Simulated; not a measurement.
# InNH2OCl: results and run times by method

InNH2OCl has 6 atoms, and is taken here with a charge of +1 and with spin multiplicity 1. A run at the r²SCAN-D4/def2-SVP level (82 basis functions) needed 0.97 s, on 2 threads of an Intel Xeon 6975P-C (Granite Rapids). Every run below took under ten seconds.

Neighbour distances: In–Cl 2.74 Å, N–O 1.20 Å, Cl–H 1.27 Å, N–H 1.05 Å. No bond of normal length joins InHCl and NHO, which come within 2.84 Å. Single points, run with an electronic-structure code. Each one ran with 2 threads of an Intel Xeon 6975P-C (Granite Rapids).

| Method | Basis | Energy (hartree) | HOMO–LUMO gap (eV) | Wall time | Notes |
| --- | --- | --- | --- | --- | --- |
| r²SCAN-D4 | def2-SVP (82 functions) | −780.92614 | 1.78 | 0.97 s | no search from other starts; core potential |
| HF | STO-3G (48 functions) | −6265.93955 | – | 0.30 s |  |

No ratio is drawn from the two times, since the runs differ in settings.

The r²SCAN-D4/def2-SVP run was launched with `dft run input.yaml --threads 2 --pin off --max-ram 4350MiB --events-out events.jsonl --progress --plain --runs-dir runs`.

Each time is the wall time of a single run on a host shared with other jobs, which makes it rough. The program was a development build of December 2026, and later builds may differ in speed. Unless noted, its times include a search for a lower state from other starts. The results hold for the settings shown, and need not be converged.
